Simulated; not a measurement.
# Timings for C2H10GeSSi: r²SCAN, CCSD(T) and more

C2H10GeSSi (SMILES CC[SiH2][GeH2][SH]) has 15 atoms, and is taken here as neutral and with spin multiplicity 1. A run at the CCSD(T)/def2-SVP level (146 basis functions) took 26 s, on 4 threads of an Arm Neoverse V1.

Neighbour distances include: Ge–S 2.25 Å, Ge–Si 2.39 Å, Si–C 1.89 Å, C–C 1.53 Å. Single points, run with an electronic-structure code. Each one ran with 4 threads of an Arm Neoverse V1.

| Method | Basis | Energy (hartree) | Correlation energy (hartree) | Wall time | Notes |
| --- | --- | --- | --- | --- | --- |
| MP2 | def2-TZVPP (334 functions) | −2844.39677 | −0.92262 | 9.3 s | 21 frozen orbitals |
| CCSD(T) | def2-SVP (146 functions) | −2843.73618 | −0.85342 | 26 s | 21 frozen orbitals |

No ratio is drawn from the two times, since the runs differ in settings.

Another geometry was used too. Neighbour distances include: Ge–S 2.23 Å, Ge–Si 2.37 Å, Si–C 1.90 Å, C–C 1.53 Å. Single point, run with an electronic-structure code. Settings: def2-SVP (146 functions); no search from other starts. r²SCAN-D4 took 2.2 s on 4 threads of an Arm Neoverse V1. Result: energy −2846.29991 hartree.

The CCSD(T)/def2-SVP run was launched with `dft run input.yaml --threads 4 --pin off --max-ram 7830MiB --events-out events.jsonl --progress --plain --runs-dir runs`.

Each time is the wall time of a single run on a shared host, where other jobs can slow it. The times of the program are those of a development build of December 2026. Unless noted, its times include a search for a lower state from other starts. The results hold for the settings shown, and need not be converged.
